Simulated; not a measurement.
What PBEsol and HSE06 cost for Si54SbO107

The system is a supercell of composition Si54SbO107. A run at the HSE06 level (162 atoms, 1×1×1 shifted k mesh) needed 2.7 min, on one NVIDIA GB200 GPU and 8 threads of an Arm Neoverse V2. Every run below took under five minutes.

Cell: 162 atoms, edges of 14.852, 14.852 and 10.886 Å, angles of 90°, 90° and 120°, 12.84 Å³ per atom. Single point with forces, populations and analysis of states, computed with an electronic-structure code. Settings: plane waves to 420 eV with PAW; a 1×1×1 shifted k mesh; spin-polarised; symmetry off. HSE06 took 2.7 min on one NVIDIA GB200 GPU and 8 threads of an Arm Neoverse V2. Result: gap 2.14 eV, largest force 0.365 eV/Å, net moment 1.00 μB.

Starting cell: 162 atoms, edges of 14.852, 14.852 and 10.886 Å, angles of 90°, 90° and 120°, 12.84 Å³ per atom. Its atoms' positions may differ from those above. Relaxation of the atoms, run with an electronic-structure code. Further output: populations. Settings: plane waves to 420 eV with PAW; a 1×1×1 shifted k mesh; spin-polarised; symmetry off. PBEsol took 24 s on one NVIDIA GB200 GPU and 8 threads of an Arm Neoverse V2. Result: gap 0.92 eV, net moment 1.00 μB.

The HSE06 run was launched with:
    dft run in.yaml --threads 8 --pin off --max-ram 118750MiB --runs-dir r --events-out ev --progress --plain --backend cuda --devices 0, --max-vram 170GiB

Times are wall-clock times, each measured once on a shared host, where other jobs can slow it. Other jobs may have used the GPU too. The program was a development build of December 2026, and later builds may differ in speed. With spin, its times can include a search for a lower state. Gaps lie between the cell's highest filled and lowest empty level on the k mesh. The results hold for the settings shown, and need not be converged.
